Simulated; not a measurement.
How long does CCSD(T) take for BeHO?

BeHO has 3 atoms, and is taken here with a charge of +1 and with spin multiplicity 3, which need not be its ground state. A run at the CCSD(T)/def2-QZVPP level (123 basis functions) took 3.8 s, on 4 threads of an Arm Neoverse V1. Every run below took under a minute.

Neighbour distances: Be–O 1.38 Å, O–H 0.94 Å. Single points, run with an electronic-structure code.

Method    Basis                       Energy (hartree)  Correlation energy (hartree)  Wall time  Hardware                                            Notes
PBE       cc-pVDZ (33 functions)      −89.98613         –                             0.49 s     1 thread, AMD EPYC 7R13 (Zen 3)                     unrestricted
B97M-V    cc-pVDZ (33 functions)      −90.10304         –                             1.4 s      1 thread, AMD EPYC 7R13 (Zen 3)                     unrestricted
r²SCAN    cc-pVDZ (33 functions)      −90.06135         –                             0.83 s     1 thread, AMD EPYC 7R13 (Zen 3)                     unrestricted
HF        cc-pVDZ (33 functions)      −89.70257         –                             0.15 s     1 thread, AMD EPYC 7R13 (Zen 3)                     unrestricted
B3LYP     cc-pVDZ (33 functions)      −90.11214         –                             0.43 s     1 thread, AMD EPYC 7R13 (Zen 3)                     unrestricted
PBE0      cc-pVDZ (33 functions)      −90.00026         –                             0.40 s     1 thread, AMD EPYC 7R13 (Zen 3)                     unrestricted
ωB97M-V   cc-pVDZ (33 functions)      −90.07185         –                             1.4 s      1 thread, AMD EPYC 7R13 (Zen 3)                     unrestricted
B2PLYP    cc-pVDZ (33 functions)      −90.02717         –                             0.49 s     1 thread, AMD EPYC 7R13 (Zen 3)                     2 frozen orbitals; unrestricted
MP2       def2-SVPD (43 functions)    −89.77198         −0.15349                      0.21 s     1 thread, Arm Neoverse V2                           2 frozen orbitals; unrestricted
RPA@PBE   cc-pVDZ (33 functions)      −89.97023         −0.27604                      0.70 s     1 thread, AMD EPYC 7R13 (Zen 3)                     2 frozen orbitals; unrestricted
CCSD(T)   cc-pVDZ (33 functions)      −89.87151         −0.16894                      0.82 s     1 thread, AMD EPYC 7R13 (Zen 3)                     2 frozen orbitals; unrestricted
CCSD(T)   def2-QZVPP (123 functions)  −89.98009         −0.23395                      3.8 s      4 threads, Arm Neoverse V1                          2 frozen orbitals; unrestricted
CCSDT(Q)  cc-pVDZ (33 functions)      −89.87200         −0.16943                      4.0 s      1 thread, AMD EPYC 7R13 (Zen 3)                     2 frozen orbitals; unrestricted
CCSDTQ    cc-pVDZ (33 functions)      −89.87201         −0.16944                      15 s       1 × NVIDIA H100 + 2 threads, AMD EPYC 7R13 (Zen 3)  2 frozen orbitals; unrestricted
full CI   6-31G (20 functions)        −89.77221         –                             10 s       1 thread, Arm Neoverse V2                           2 frozen orbitals; restricted open-shell

No ratio to PBE/cc-pVDZ is drawn for the higher levels, because of different hardware or settings or searches for a lower state. CCSDTQ/cc-pVDZ lies 0.50 millihartree below CCSD(T)/cc-pVDZ.

The CCSD(T)/def2-QZVPP run was launched with:
    dft run in.yaml --threads 4 --pin off --events-out ev --progress --plain --max-ram 9574MiB

Each time is the wall time of a single run on a shared host, where other jobs can slow it. Other jobs may have used the GPU too. The program was a development build of December 2026, and later builds may differ in speed. Unless noted, its times include a search for a lower state from other starts. Results belong to these settings; their convergence is not shown here.
